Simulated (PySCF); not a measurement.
# C6H10F2Se at 2 levels of theory: results, times and hardware

C6H10F2Se (SMILES CC1CCC(C(F)F)[Se]1) has 19 atoms, and is taken here as neutral and with spin multiplicity 1. An NMR calculation at the PBE0/ANO-RCC-VDZP level (189 basis functions) took 1.9 min in PySCF, on 1 thread of an Arm Neoverse N1. Every run below took under five minutes.

Neighbour distances: C–Se 1.95 to 1.96 Å, C–F 1.35 to 1.36 Å, C–C 1.51 to 1.53 Å, C–H 1.09 to 1.10 Å. NMR calculation, computed with PySCF 2.14.0 (with in-house routines). Settings: ANO-RCC-VDZP (189 functions); density fitting. PBE0 took 1.9 min on 1 thread of an Arm Neoverse N1. Result: mean C shielding 136.0 ppm, mean H shielding 29.14 ppm, HOMO–LUMO gap 6.23 eV.

Another geometry was used too. Neighbour distances: C–Se 1.99 to 2.01 Å, C–F 1.35 to 1.36 Å, C–C 1.52 Å, C–H 1.09 to 1.10 Å. NMR calculation, run with PySCF 2.14.0 (with in-house routines). Settings: pcSseg-1 (227 functions); density fitting; continuum solvent, methanol. CAM-B3LYP took 1.7 min on 1 thread of an Arm Neoverse N1. Result: mean C shielding 128.8 ppm, mean H shielding 29.02 ppm, HOMO–LUMO gap 8.63 eV.

Times are wall-clock times, each measured once on a shared host, where other jobs can slow it. The results hold for the settings shown, and need not be converged.
